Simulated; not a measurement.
# What PBE and CCSD(T) cost for C2H6BFSe

C2H6BFSe (SMILES CB[Se]CF) has 11 atoms, and is taken here as neutral and with spin multiplicity 1. A run at the CCSD(T)/def2-TZVPP level (256 basis functions) finished in 5.4 min, on 4 threads of an Arm Neoverse V1. Every run below took under ten minutes.

Neighbour distances include: C–Se 1.95 Å, B–Se 1.91 Å, C–F 1.37 Å, B–C 1.56 Å. Single points, run with an electronic-structure code. Hardware for each run: 4 threads of an Arm Neoverse V1.

| Method | Basis | Energy (hartree) | Correlation energy (hartree) | HOMO–LUMO gap (eV) | Dipole (D) | Wall time | Notes |
| --- | --- | --- | --- | --- | --- | --- | --- |
| PBE-D4 | def2-TZVPP (256 functions) | −2605.56314 | – | 4.57 | 1.37 | 2.8 s | also forces |
| r²SCAN-D4 | def2-TZVPP (256 functions) | −2606.04828 | – | 5.12 | 1.48 | 5.5 s | also forces |
| B3LYP-D4 | def2-TZVPP (256 functions) | −2606.22506 | – | 6.15 | 1.53 | 5.5 s | also forces |
| PBE0-D4 | def2-TZVPP (256 functions) | −2605.65863 | – | 6.56 | – | 3.7 s |  |
| ωB97X-V | def2-TZVPP (256 functions) | −2605.88301 | – | 10.94 | – | 9.5 s |  |
| B2PLYP | def2-TZVPP (256 functions) | −2605.63057 | – | – | – | 7.0 s | 13 frozen orbitals |
| MP2 | def2-QZVPP (497 functions) | −2604.67465 | −1.32823 | – | – | 31 s | 13 frozen orbitals |
| CCSD(T) | def2-TZVPP (256 functions) | −2604.33697 | −1.04691 | – | – | 5.4 min | 13 frozen orbitals |

With matching settings and hardware, r²SCAN-D4/def2-TZVPP took about 2.0 times as long as PBE-D4/def2-TZVPP, and B3LYP-D4/def2-TZVPP about 2.0 times. No ratio to PBE-D4/def2-TZVPP is drawn for the other higher levels, since the runs differ in settings.

The CCSD(T)/def2-TZVPP run was launched with `dft run in.yaml --threads 4 --pin off --events-out ev --progress --plain --max-ram 10444MiB`.

Times are wall-clock times, each measured once on a shared host, where other jobs can slow it. The times of the program are those of a development build of December 2026. Unless noted, its times include a search for a lower state from other starts. The results hold for the settings shown, and need not be converged.
